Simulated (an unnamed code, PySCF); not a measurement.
C4H9NSi: results and run times by method

C4H9NSi (SMILES CC([SiH3])CC#N) has 15 atoms, and is taken here as neutral and with spin multiplicity 1. A run at the CCSD(T)/def2-SVP level (133 basis functions) took 9.3 s in the unnamed code, on 2 threads of an Intel Xeon 6975P-C (Granite Rapids).

Neighbour distances include: Si–C 1.90 Å, C–N 1.16 Å, C–C 1.46 to 1.54 Å, Si–H 1.49 to 1.50 Å. Single points, run with the unnamed code. Each one ran with 2 threads of an Intel Xeon 6975P-C (Granite Rapids).

Method   Basis                       Energy (hartree)  Correlation energy (hartree)  Wall time  Notes
MP2      def2-TZVPP (323 functions)  −501.16224        −0.98879                      8.1 s      10 frozen orbitals
CCSD(T)  def2-SVP (133 functions)    −500.74131        −0.90588                      9.3 s      10 frozen orbitals

No cost ratio is given, since the runs differ in settings.

Another geometry was used too. Neighbour distances include: Si–C 1.91 Å, C–N 1.14 Å, C–C 1.44 to 1.54 Å, Si–H 1.46 Å. NMR calculation with field gradients and fields on a grid, run with PySCF 2.14.0 (with in-house routines). Settings: pcSseg-1 (154 functions); density fitting; PBE0. Result: mean C shielding 141.0 ppm, mean H shielding 29.38 ppm, HOMO–LUMO gap 8.98 eV.

Neighbour distances include: Si–C 1.91 Å, C–N 1.14 Å, C–C 1.44 to 1.54 Å, Si–H 1.46 Å. Single point, run with the unnamed code. Settings: def2-SVP (133 functions); no search from other starts. r²SCAN-D4 took 1.4 s on 2 threads of an Intel Xeon 6975P-C (Granite Rapids). Result: energy −501.65598 hartree, HOMO–LUMO gap 7.51 eV.

The CCSD(T)/def2-SVP run was launched with:
    dft run input.yaml --threads 2 --pin off --max-ram 5220MiB --events-out events.jsonl --progress --plain --runs-dir runs

Each time is the wall time of a single run on a shared host, where other jobs can slow it. The unnamed code was a development build of December 2026, and later builds may differ in speed. Unless noted, its times include a search for a lower state from other starts. Results belong to these settings; their convergence is not shown here.
